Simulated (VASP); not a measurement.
# Timings for Na6ZnS4: PBE and r²SCAN

The system is a periodic cell of composition Na6ZnS4. A run at the r²SCAN level (22 atoms, 4×4×4 k mesh) needed 79 min in VASP, with 1 MPI rank on an Intel Xeon 6975P-C (Granite Rapids).

Cell: 22 atoms, space group P6_3mc, edges of 8.873, 8.873 and 6.861 Å, angles of 90°, 90° and 120°, 21.27 Å³ per atom. Single points with forces, stress and field gradients, run with VASP 6.6.1. Settings: plane waves to 520 eV with PAW (Na_pv, S, Zn); a 4×4×4 k mesh; no spin polarisation. Hardware for each run: 1 MPI rank on an Intel Xeon 6975P-C (Granite Rapids).

| Method | Gap (eV) | Pressure (GPa) | Largest force (eV/Å) | Wall time |
| --- | --- | --- | --- | --- |
| PBE | 2.26 | 1.3 | 0.105 | 21 min |
| r²SCAN | 2.79 | 0.0 | 0.020 | 79 min |

No ratio is drawn from the two times, since the runs differ in settings. From PBE to r²SCAN the gap goes from 2.26 to 2.79 eV. The time of r²SCAN includes a first step with PBE, which took 13 min. A busy host probably lengthened the run of r²SCAN.

Each step of the r²SCAN run was launched with `mpirun -np 1 vasp_std > vasp.out`.

Each time is the wall time of a single run on a shared host, where other jobs can slow it. Gaps are read on the k mesh, which can miss the band edges. Results belong to these settings; their convergence is not shown here.
